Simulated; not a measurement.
# CHS2Se at 2 levels of theory: results, times and hardware

CHS2Se (SMILES SS[C-]=[Se]) has 5 atoms, and is taken here with a charge of −1 and with spin multiplicity 1. A run at the r²SCAN-D4/def2-SVPD level (123 basis functions) finished in 2.2 s, on 2 threads of an Intel Xeon at 2.7 GHz. Every run below took under ten seconds.

Neighbour distances: C–Se 1.74 Å, S–S 2.45 Å, C–S 1.57 Å, S–H 1.32 Å. Single points, computed with an electronic-structure code. Each run used 2 threads of an Intel Xeon at 2.7 GHz.

| Method | Basis | Energy (hartree) | Wall time | Notes |
| --- | --- | --- | --- | --- |
| r²SCAN-D4 | def2-SVPD (123 functions) | −3236.05105 | 2.2 s | no search from other starts |
| HF | STO-3G (42 functions) | −3197.65274 | 0.41 s |  |

No ratio is drawn from the two times, since the runs differ in settings.

The r²SCAN-D4/def2-SVPD run was launched with `dft run input.yaml --threads 2 --pin off --max-ram 4350MiB --events-out events.jsonl --progress --plain --runs-dir runs`.

Times are wall-clock times, each measured once on a host shared with other jobs, which makes it rough. The times of the program are those of a development build of December 2026. Unless noted, its times include a search for a lower state from other starts. The results hold for the settings shown, and need not be converged.
